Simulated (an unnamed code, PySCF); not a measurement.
# C8H7F at 4 levels of theory: results, times and hardware

C8H7F (SMILES C=C1C=CC=CC=C1F) has 16 atoms, and is taken here as neutral and with spin multiplicity 1. A run at the CCSD(T)/def2-SVP level (161 basis functions) finished in 71 s in the unnamed code, on 4 threads of an Arm Neoverse V1.

Neighbour distances: C–F 1.34 Å, C–C 1.35 to 1.46 Å, C–H 1.09 Å. Single points, computed with the unnamed code. Each one ran with 4 threads of an Arm Neoverse V1.
- MP2 (def2-TZVPP, 377 functions; 9 frozen orbitals): 19 s; energy −408.04629 hartree, correlation energy −1.50391 hartree
- CCSD(T) (def2-SVP, 161 functions; 9 frozen orbitals): 71 s; energy −407.41343 hartree, correlation energy −1.33055 hartree

No cost ratio is given, since the runs differ in settings.

Another geometry was used too. Neighbour distances: C–F 1.37 Å, C–C 1.27 to 1.52 Å, C–H 1.06 to 1.09 Å. The geometry need not be a minimum. NMR calculation, run with PySCF 2.14.0 (with in-house routines). Settings: pcSseg-1 (188 functions); density fitting. PBE0 result: mean C shielding 49.5 ppm, mean H shielding 25.99 ppm, HOMO–LUMO gap 3.83 eV.

Another geometry was used too. Neighbour distances: C–F 1.36 Å, C–C 1.34 to 1.46 Å, C–H 1.07 to 1.08 Å. Single point, computed with the unnamed code. Settings: def2-SVP (161 functions); no search from other starts. r²SCAN-D4 took 2.4 s on 4 threads of an Arm Neoverse V1. Result: energy −408.31780 hartree.

The CCSD(T)/def2-SVP run was launched with `dft run input.yaml --threads 4 --pin off --max-ram 7830MiB --events-out events.jsonl --progress --plain --runs-dir runs`.

Times are wall-clock times, each measured once on a shared host, where other jobs can slow it. The times of the unnamed code are those of a development build of December 2026. Unless noted, its times include a search for a lower state from other starts. The results hold for the settings shown, and need not be converged.
